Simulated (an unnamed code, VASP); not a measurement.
# How long does HSE06 take for Li8Nb8HO24?

The system is a supercell of composition Li8Nb8HO24 with a charge of +1 per cell. A run at the HSE06 level (41 atoms, 1×1×1 shifted k mesh) finished in 37 s in the unnamed code, on 8 threads of an Arm Neoverse V2, building on an earlier run.

Cell: 41 atoms, edges of 5.550, 11.101 and 11.101 Å, angles of 55.7°, 10.63 Å³ per atom. Single points with forces, computed with the unnamed code. Settings: a 1×1×1 shifted k mesh; no spin polarisation. Each one ran with 8 threads of an Arm Neoverse V2.

| Method | Basis | Gap (eV) | Largest force (eV/Å) | Wall time | Notes |
| --- | --- | --- | --- | --- | --- |
| PBE | PAW (an earlier set), 550 eV | 3.55 | 0.027 | 4.8 s |  |
| r²SCAN | PAW (an earlier set), 500 eV | 3.95 | 0.423 | 5.8 s |  |
| HSE06 | PAW (an earlier set), 420 eV | 5.03 | 0.545 | 37 s | started from an earlier run; also populations and analysis of states |

No ratio to PBE is drawn for r²SCAN or HSE06, since the runs differ in settings.

Cell: 41 atoms, edges of 5.550, 11.101 and 11.101 Å, angles of 55.7°, 10.63 Å³ per atom. Its atoms' positions may differ from those above. Single points with forces and stress, computed with VASP 6.6.1. Settings: plane waves to 650 eV with PAW (H, Li_sv, Nb_sv, O); a 1×1×1 k mesh; no spin polarisation.

| Method | Largest force (eV/Å) | Hardware | Notes |
| --- | --- | --- | --- |
| PBE | 0.099 | 1 MPI rank, Intel Xeon | also fields on a grid |
| PBE0 | 0.599 | 1 × NVIDIA H100 + 1 MPI rank, AMD EPYC 7R13 (Zen 3) | PRECFOCK = Fast |

The HSE06 run was launched with `dft run input.yaml --threads 8 --pin off --max-ram 19783MiB --backend cpu --events-out ev --progress --plain --runs-dir out`.

Each time is the wall time of a single run on a host shared with other jobs, which makes it rough. The unnamed code was a development build of December 2026, and later builds may differ in speed. Gaps lie between the cell's highest filled and lowest empty level on the k mesh. The 1×1×1 mesh is coarse, and a denser one would cost more. Results belong to these settings; their convergence is not shown here.
